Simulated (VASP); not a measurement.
Timings for DyO: PBE and r²SCAN

The system is a crystal of composition DyO. A run at the r²SCAN+U level (2 atoms, 9×9×9 k mesh) finished in 26 min in VASP, with 1 MPI rank on an Intel Xeon Platinum 8488C (Sapphire Rapids).

Cell: 2 atoms, space group R-3m, edges of 4.010 Å, angles of 34.3°, 9.12 Å³ per atom. Single points with forces, stress and populations, run with VASP 6.6.1. Settings: spin-polarised.

Method    Basis                k mesh    Gap (eV)  Pressure (GPa)  Net moment (μB)  Wall time  Hardware                                                 Notes
PBE       PAW (Dy, O), 600 eV  13×13×13  none      122.4           4.44             18 min     1 MPI rank, Intel Xeon Platinum 8375C (Ice Lake)         also fields on a grid
r²SCAN+U  PAW (Dy, O), 800 eV  9×9×9     none      135.7           4.75             26 min     1 MPI rank, Intel Xeon Platinum 8488C (Sapphire Rapids)  U = 2.5 eV on Dy

No ratio is drawn from the two times, since the runs differ in hardware and settings. The time of r²SCAN+U includes a first step with PBE, which took 8.6 min.

Each step of the r²SCAN+U run was launched with:
    mpirun -np 1 vasp_std > vasp.out

Each time is the wall time of a single run on a host shared with other jobs, which makes it rough. Some runs may not have reached the lowest state. The results hold for the settings shown, and need not be converged.
